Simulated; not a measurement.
The cost of calculations on CuSi2H3Cl

CuSi2H3Cl (SMILES [SiH2+][Si+](Cl)[CuH-]) has 7 atoms, and is taken here with a charge of +1 and with spin multiplicity 1. A run at the r²SCAN-D4/def2-SVP level (100 basis functions) took 3.3 s, on 1 thread of an Intel Xeon 6975P-C (Granite Rapids).

Neighbour distances include: Cu–Si 2.34 Å, Si–Cl 2.03 Å, Si–Si 2.39 Å, Cu–H 1.56 Å. Single points, computed with an electronic-structure code. Hardware for each run: 1 thread of an Intel Xeon 6975P-C (Granite Rapids).

Method     Basis                     Energy (hartree)  Wall time  Notes
r²SCAN-D4  def2-SVP (100 functions)  −2680.50100       3.3 s      no search from other starts
HF         STO-3G (48 functions)     −2647.62950       3.0 s

No ratio is drawn from the two times, since the runs differ in settings.

The r²SCAN-D4/def2-SVP run was launched with:
    dft run input.yaml --threads 1 --pin off --max-ram 2610MiB --events-out events.jsonl --progress --plain --runs-dir runs

Times are wall-clock times, each measured once on a shared host, where other jobs can slow it. The program was a development build of December 2026, and later builds may differ in speed. Unless noted, its times include a search for a lower state from other starts. The results hold for the settings shown, and need not be converged.
